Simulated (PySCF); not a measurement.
The cost of calculations on C13H9FO

C13H9FO (SMILES O=C(F)c1cccc(-c2ccccc2)c1) has 24 atoms, and is taken here as neutral and with spin multiplicity 1. An NMR calculation at the PBE0/pcSseg-2 level (666 basis functions) finished in 57 s in PySCF, on 2 threads of an Arm Neoverse V1. Every run below took under a minute.

Neighbour distances: C–F 1.34 Å, C–O 1.19 Å, C–C 1.39 to 1.48 Å, C–H 1.09 Å. NMR calculations, computed with PySCF 2.14.0 (with in-house routines). Settings: pcSseg-2 (666 functions); density fitting. Each one ran with 2 threads of an Arm Neoverse V1.

Method  Mean C shielding (ppm)  Mean H shielding (ppm)  HOMO–LUMO gap (eV)  Wall time
KT3     49.8                    23.67                   3.37                32 s
PBE0    40.8                    23.24                   5.07                57 s

No cost ratio is given, since the runs differ in settings.

Each time is the wall time of a single run on a host shared with other jobs, which makes it rough. The results hold for the settings shown, and need not be converged.
